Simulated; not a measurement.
Timings for CH3NSi2: r²SCAN and PBE0

CH3NSi2 has 7 atoms, and is taken here as neutral and with spin multiplicity 3, which need not be its ground state. A run at the PBE0/def2-TZVPD level (187 basis functions) needed 11 s, on 1 thread of an Intel Xeon at 2.7 GHz. Every run below took under a minute.

Neighbour distances: Si–N 1.60 to 1.73 Å, Si–C 1.91 Å, C–H 1.10 to 1.11 Å. Single point, run with an electronic-structure code. Settings: def2-TZVPD (187 functions); unrestricted. PBE0 took 11 s on 1 thread of an Intel Xeon at 2.7 GHz. Result: energy −673.26610 hartree.

Another geometry was used too. Neighbour distances: Si–N 1.61 to 1.71 Å, Si–C 1.93 Å, C–H 1.09 Å. Single point, run with an electronic-structure code. Settings: def2-SVP (79 functions); unrestricted; no search from other starts. r²SCAN-D4 took 3.6 s on 1 thread of an Intel Xeon at 2.7 GHz. Result: energy −673.21064 hartree.

The PBE0/def2-TZVPD run was launched with:
    dft run input.yaml --threads 1 --pin off --max-ram 2610MiB --events-out events.jsonl --progress --plain --runs-dir runs

Each time is the wall time of a single run on a shared host, where other jobs can slow it. The program was a development build of December 2026, and later builds may differ in speed. Unless noted, its times include a search for a lower state from other starts. The results hold for the settings shown, and need not be converged.
